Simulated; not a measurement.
# CH4GaS at 2 levels of theory: results, times and hardware

CH4GaS has 7 atoms, and is taken here as neutral and with spin multiplicity 2. A run at the r²SCAN-D4/def2-SVP level (84 basis functions) finished in 2.5 s, on 2 threads of an Arm Neoverse V2. Every run below took under ten seconds.

Neighbour distances: Ga–S 2.45 Å, Ga–C 2.44 Å, C–S 1.73 Å, C–H 1.08 to 1.09 Å. No bond of normal length joins CH2GaS, H and H, which come within 0.81 Å. Single points, run with an electronic-structure code. Settings: unrestricted. Hardware for each run: 2 threads of an Arm Neoverse V2.
- r²SCAN-D4 (def2-SVP, 84 functions; no search from other starts): 2.5 s; energy −2363.03082 hartree
- HF (STO-3G, 36 functions): 3.6 s; energy −2333.79111 hartree

No cost ratio is given, since the runs differ in settings. ⟨S²⟩ of the unrestricted determinant reaches 1.29, against 0.75 for a pure spin state.

The r²SCAN-D4/def2-SVP run was launched with `dft run input.yaml --threads 2 --pin off --max-ram 4350MiB --events-out events.jsonl --progress --plain --runs-dir runs`.

Each time is the wall time of a single run on a shared host, where other jobs can slow it. The program was a development build of December 2026, and later builds may differ in speed. Unless noted, its times include a search for a lower state from other starts. The results hold for the settings shown, and need not be converged.
